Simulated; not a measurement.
What HF and PBE0 cost for MnF

MnF has 2 atoms, and is taken here with a charge of +1 and with spin multiplicity 2. A geometry optimisation at the PBE0/def2-TZVP level (76 basis functions) needed 60 s, on 1 thread of an Intel Xeon 6975P-C (Granite Rapids). Every run below took under five minutes.

Neighbour distances at the start: Mn–F 1.96 Å. Geometry optimisation, computed with an electronic-structure code. Settings: def2-TZVP (76 functions); unrestricted. PBE0 took 60 s on 1 thread of an Intel Xeon 6975P-C (Granite Rapids). Result: energy −1250.21619 hartree.

⟨S²⟩ of the unrestricted determinant reaches 2.64, against 0.75 for a pure spin state.

Another geometry was used too. Neighbour distances: Mn–F 1.73 Å. Single point, run with an electronic-structure code. Settings: def2-TZVPP (95 functions); unrestricted. HF took 23 s on 1 thread of an AMD EPYC 7R13 (Zen 3). Result: energy −1248.95786 hartree.

⟨S²⟩ of the unrestricted determinant reaches 2.71, against 0.75 for a pure spin state.

The PBE0/def2-TZVP run was launched with:
    dft run in.yaml --threads 1 --pin off --events-out ev --progress --plain --max-ram 2176MiB

Each time is the wall time of a single run on a shared host, where other jobs can slow it. The program was a development build of December 2026, and later builds may differ in speed. Unless noted, its times include a search for a lower state from other starts. Results belong to these settings; their convergence is not shown here.
